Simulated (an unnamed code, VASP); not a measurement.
# What PBE and HSE06 cost for Al3BSb4

The system is a crystal of composition Al3BSb4. A run at the HSE06 level (8 atoms, 4×4×2 k mesh) needed 7.3 min in the unnamed code, on 4 threads of an AMD EPYC (Zen 3).

Cell: 8 atoms, space group Cm, edges of 7.299, 7.299 and 7.332 Å, angles of 99.2°, 99.2° and 33.3°, 26.46 Å³ per atom. Single points with forces, stress and bands on a path, computed with the unnamed code. Settings: no spin polarisation. Hardware for each run: 4 threads of an AMD EPYC (Zen 3).
- PBE (plane waves to 420 eV with PAW; 6×6×4 mesh): 47 s; gap 0.20 eV, pressure 1.1 GPa, largest force 0.109 eV/Å
- r²SCAN (plane waves to 500 eV with PAW; 6×6×4 mesh; also fields on a grid): 55 s; gap 0.36 eV, pressure 0.0 GPa, largest force 0.003 eV/Å
- HSE06 (plane waves to 420 eV with PAW; 4×4×2 mesh): 7.3 min; gap 0.76 eV, pressure −0.5 GPa, largest force 0.107 eV/Å
- PBE0 (plane waves to 420 eV with PAW; 4×4×2 mesh): 8.8 min; gap 1.40 eV, pressure −0.6 GPa, largest force 0.101 eV/Å

No ratio to PBE is drawn for r²SCAN, HSE06 or PBE0, since the runs differ in settings.

Starting cell: 8 atoms, space group Cm, edges of 7.345, 7.345 and 7.377 Å, angles of 99.2°, 99.2° and 33.4°, 26.97 Å³ per atom. Relaxation of cell and atoms, computed with VASP 6.6.1. Settings: plane waves to 550 eV with PAW (Al, B, Sb); a 6×6×4 k mesh; no spin polarisation; r²SCAN. Result: relaxed volume 26.54 Å³/atom, gap 0.34 eV.

The HSE06 run was launched with `dft run input.yaml --threads 4 --pin off --max-ram 6451MiB --backend cpu --events-out ev --progress --plain --runs-dir out`.

Times are wall-clock times, each measured once on a host shared with other jobs, which makes it rough. The times of the unnamed code are those of a development build of December 2026. Gaps are read on the k mesh, which can miss the band edges. Results belong to these settings; their convergence is not shown here.
